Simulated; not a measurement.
# How long does HSE06 take for Si11N16?

The system is a supercell of composition Si11N16 with a charge of −1 per cell. A run at the HSE06 level (27 atoms, 1×1×1 shifted k mesh) needed 14 s, on 8 threads of an Intel Xeon 6975P-C (Granite Rapids), building on an earlier run. Every run below took under a minute.

Cell: 27 atoms, edges of 7.663, 7.663 and 5.852 Å, angles of 90°, 90° and 120°, 11.02 Å³ per atom. Single points with forces, computed with an electronic-structure code. Settings: a 1×1×1 shifted k mesh; spin-polarised; total moment held. Each one ran with 8 threads of an Intel Xeon 6975P-C (Granite Rapids).

| Method | Basis | Gap (eV) | Largest force (eV/Å) | Net moment (μB) | Wall time | Notes |
| --- | --- | --- | --- | --- | --- | --- |
| PBE | PAW (an earlier set), 550 eV | 0.23 | 0.014 | 3.00 | 2.1 s |  |
| r²SCAN | PAW (an earlier set), 500 eV | 0.60 | 0.461 | 3.00 | 3.1 s |  |
| HSE06 | PAW (an earlier set), 420 eV | 1.49 | 0.926 | 3.00 | 14 s | started from an earlier run; also populations, field gradients and analysis of states |

No ratio to PBE is drawn for r²SCAN or HSE06, since the runs differ in settings. At one k point in this cell, the results of HSE06 may be off.

The HSE06 run was launched with `dft run input.yaml --threads 8 --pin off --max-ram 19783MiB --backend cpu --events-out ev --progress --plain --runs-dir out`.

Each time is the wall time of a single run on a shared host, where other jobs can slow it. The program was a development build of December 2026, and later builds may differ in speed. With spin, its times can include a search for a lower state. Gaps lie between the cell's highest filled and lowest empty level on the k mesh. The 1×1×1 mesh is coarse, and a denser one would cost more. Results belong to these settings; their convergence is not shown here.
